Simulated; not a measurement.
# Hg2O: results and run times by method

Hg2O has 3 atoms, and is taken here with a charge of +1 and with spin multiplicity 4, which need not be its ground state. A run at the CCSD(T)/def2-TZVP level (117 basis functions) finished in 19 s, on 4 threads of an Arm Neoverse V2, building on an earlier run. Every run below took under a minute.

Neighbour distances: Hg–O 2.30 Å. Single points, run with an electronic-structure code. Settings: def2-TZVP (117 functions); unrestricted; no search from other starts; core potential; started from an earlier run. Each run used 4 threads of an Arm Neoverse V2.

| Method | Energy (hartree) | Correlation energy (hartree) | Wall time | Notes |
| --- | --- | --- | --- | --- |
| BLYP-D4 | −381.81079 | – | 1.9 s |  |
| PBE-D4 | −381.83936 | – | 1.6 s |  |
| r²SCAN-D4 | −381.94261 | – | 3.3 s |  |
| CAM-B3LYP-D4 | −381.72981 | – | 4.0 s |  |
| LC-ωPBE | −381.81912 | – | 3.4 s |  |
| r²SCANh-D4 | −381.89047 | – | 3.8 s |  |
| RPA@PBE | −380.95189 | −1.39323 | 2.7 s | 1 frozen orbital |
| CCSD(T) | −380.62428 | −0.99281 | 19 s | 1 frozen orbital |

No ratio to PBE-D4 is drawn for the higher levels, because of different settings or a start from an earlier run.

The CCSD(T) run was launched with `dft run in.yaml --threads 4 --pin off --events-out ev --progress --plain --max-ram 3916MiB`.

Times are wall-clock times, each measured once on a host shared with other jobs, which makes it rough. The program was a development build of December 2026, and later builds may differ in speed. Results belong to these settings; their convergence is not shown here.
